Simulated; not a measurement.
# How long does HSE06 take for Pb6Te6?

The system is a slab of composition Pb6Te6. A run at the HSE06 level (12 atoms, 4×4×1 k mesh) took 7.4 min, on 4 threads of an Arm Neoverse N1. Every run below took under ten minutes.

Cell: 12 atoms, edges of 4.646, 4.646 and 30.425 Å, angles of 90°. Single points with fields on a grid, run with an electronic-structure code. Settings: plane waves to 420 eV with PAW (an earlier set); no spin polarisation. Each run used 4 threads of an Arm Neoverse N1.

| Method | k mesh | Gap (eV) | Largest force (eV/Å) | Wall time | Notes |
| --- | --- | --- | --- | --- | --- |
| PBE | 10×10×1 | 1.12 | 0.006 | 1.8 min | also forces |
| HSE06 | 4×4×1 | 1.58 | – | 7.4 min |  |

No cost ratio is given, since the runs differ in settings.

Another structure of this composition, at the start: 12 atoms, edges of 4.591, 4.591 and 30.231 Å, angles of 90°. Relaxation of the atoms, computed with an electronic-structure code. Further output: fields on a grid. Settings: plane waves to 500 eV with PAW (an earlier set); an 8×8×1 k mesh; no spin polarisation. r²SCAN+rVV10 took 5.0 min on 4 threads of an Intel Xeon Platinum 8488C (Sapphire Rapids). Result: gap 1.33 eV.

The HSE06 run was launched with `dft run input.yaml --threads 4 --pin off --max-ram 12288MiB --backend cpu --events-out ev --progress --plain --runs-dir out`.

Each time is the wall time of a single run on a host shared with other jobs, which makes it rough. The times of the program are those of a development build of December 2026. Gaps lie between the cell's highest filled and lowest empty level on the k mesh. Results belong to these settings; their convergence is not shown here.
